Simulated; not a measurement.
# What LDA and CCSD(T) cost for Al3O3

Al3O3 has 6 atoms, and is taken here with a charge of +1 and with spin multiplicity 1. A run at the CCSD(T)/def2-TZVPP level (219 basis functions) finished in 64 s, on 4 threads of an Arm Neoverse V1, building on an earlier run. Every run below took under five minutes.

Neighbour distances: Al–O 1.65 to 2.05 Å, O–O 1.61 Å. Single points, computed with an electronic-structure code. Settings: no search from other starts. Each one ran with 4 threads of an Arm Neoverse V1.

| Method | Basis | Energy (hartree) | Correlation energy (hartree) | HOMO–LUMO gap (eV) | Wall time | Notes |
| --- | --- | --- | --- | --- | --- | --- |
| LDA | def2-TZVP (204 functions) | −948.20992 | – | 0.94 | 1.1 s | started from an earlier run |
| BLYP-D4 | def2-TZVP (204 functions) | −952.96505 | – | 1.16 | 1.8 s | started from an earlier run |
| r²SCAN-D4 | def2-TZVP (204 functions) | −952.73354 | – | 1.39 | 3.6 s | started from an earlier run |
| HF | STO-3G (42 functions) | −938.54647 | – | 12.65 | 0.15 s |  |
| B3LYP-D4 | def2-TZVP (204 functions) | −953.00366 | – | 2.95 | 2.7 s | started from an earlier run |
| PBE0-D4 | def2-TZVP (204 functions) | −952.34403 | – | 3.41 | 3.0 s | started from an earlier run |
| MP2 | def2-TZVP (204 functions) | −951.19360 | −0.87169 | – | 2.7 s | 18 frozen orbitals; started from an earlier run |
| CCSD(T) | def2-TZVPP (219 functions) | −951.24822 | −0.92576 | – | 64 s | 18 frozen orbitals; started from an earlier run |

No ratio to LDA/def2-TZVP is drawn for the higher levels, because of different settings or a start from an earlier run.

The CCSD(T)/def2-TZVPP run was launched with `dft run in.yaml --threads 4 --pin off --events-out ev --progress --plain --max-ram 4787MiB`.

Times are wall-clock times, each measured once on a shared host, where other jobs can slow it. The program was a development build of December 2026, and later builds may differ in speed. The results hold for the settings shown, and need not be converged.
